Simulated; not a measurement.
# The cost of calculations on La2Y2O

The system is a crystal of composition La2Y2O. A run at the r²SCAN level (5 atoms, 8×8×8 k mesh) finished in 31 s, on 1 thread of an Arm Neoverse V2.

Cell: 5 atoms, space group I4/mmm, edges of 6.169 Å, angles of 129.2°, 129.2° and 74.6°, 27.44 Å³ per atom. Single points with forces and stress, run with an electronic-structure code. Settings: an 8×8×8 k mesh; no spin polarisation. Each run used 1 thread of an Arm Neoverse V2.

| Method | Basis | Gap (eV) | Pressure (GPa) | Largest force (eV/Å) | Wall time | Notes |
| --- | --- | --- | --- | --- | --- | --- |
| PBE | PAW, 420 eV | none | 0.0 | 0.001 | 87 s | also bands on a path, DOS, Bader charges, populations and fields on a grid |
| r²SCAN | PAW, 500 eV | none | 0.1 | 0.117 | 31 s |  |

No ratio is drawn from the two times, since the runs differ in settings.

The r²SCAN run was launched with `dft run input.yaml --threads 1 --pin off --max-ram 2560MiB --backend cpu --events-out ev --progress --plain --runs-dir out`.

Times are wall-clock times, each measured once on a shared host, where other jobs can slow it. The program was a development build of December 2026, and later builds may differ in speed. Results belong to these settings; their convergence is not shown here.
